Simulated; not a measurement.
What PBE and HSE06 cost for Al32HO48Cl

The system is a slab of composition Al32HO48Cl. A run at the HSE06-D3(BJ) level (82 atoms, 1×1×1 k mesh) finished in 7.8 s, on one NVIDIA H100 GPU and 4 threads of an AMD EPYC 7R13 (Zen 3). Every run below took under ten seconds.

Cell: 82 atoms, edges of 9.518, 9.518 and 23.672 Å, angles of 90°, 90° and 120°. Single points, computed with an electronic-structure code. Settings: a 1×1×1 k mesh; no spin polarisation. Hardware for each run: one NVIDIA H100 GPU and 4 threads of an AMD EPYC 7R13 (Zen 3).

Method        Basis        Gap (eV)  Largest force (eV/Å)  Wall time  Notes
PBE           PAW, 420 eV  0.52      6.438                 2.6 s      also forces
RPBE          PAW, 420 eV  0.50      6.228                 2.9 s      also forces
r²SCAN        PAW, 500 eV  0.85      7.239                 4.4 s      also forces
HSE06-D3(BJ)  PAW, 420 eV  1.68      –                     7.8 s

No ratio to PBE is drawn for r²SCAN or HSE06-D3(BJ), since the runs differ in settings. The gap is 1.16 eV wider with HSE06-D3(BJ) than with PBE. The forces show that the atoms are well away from equilibrium.

Times are wall-clock times, each measured once on a host shared with other jobs, which makes it rough. Other jobs may have used the GPU too. The times of the program are those of a development build of December 2026. Gaps lie between the cell's highest filled and lowest empty level on the k mesh. The 1×1×1 mesh is coarse, and a denser one would cost more. The results hold for the settings shown, and need not be converged.
